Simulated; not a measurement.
# C3H7Ge: results and run times by method

C3H7Ge has 11 atoms, and is taken here with a charge of +1 and with spin multiplicity 1. A run at the CCSD(T)/def2-SVP level (109 basis functions) needed 12 s, on 2 threads of an Arm Neoverse V1.

Neighbour distances: Ge–C 1.94 Å, C–C 1.54 Å, C–H 1.09 to 1.13 Å. Single points, run with an electronic-structure code. Each run used 2 threads of an Arm Neoverse V1.

| Method | Basis | Energy (hartree) | Correlation energy (hartree) | Wall time | Notes |
| --- | --- | --- | --- | --- | --- |
| MP2 | def2-TZVPP (239 functions) | −2193.53749 | −0.73771 | 6.6 s | 12 frozen orbitals |
| CCSD(T) | def2-SVP (109 functions) | −2193.09622 | −0.69179 | 12 s | 12 frozen orbitals |

No ratio is drawn from the two times, since the runs differ in settings.

Another geometry was used too. Neighbour distances: Ge–C 1.99 Å, C–C 1.55 Å, C–H 1.09 to 1.11 Å. Single point, run with an electronic-structure code. Settings: def2-SVP (109 functions); no search from other starts. r²SCAN-D4 took 2.5 s on 2 threads of an Arm Neoverse V1. Result: energy −2194.78574 hartree.

The CCSD(T)/def2-SVP run was launched with `dft run input.yaml --threads 2 --pin off --max-ram 4350MiB --events-out events.jsonl --progress --plain --runs-dir runs`.

Times are wall-clock times, each measured once on a host shared with other jobs, which makes it rough. The times of the program are those of a development build of December 2026. Unless noted, its times include a search for a lower state from other starts. Results belong to these settings; their convergence is not shown here.
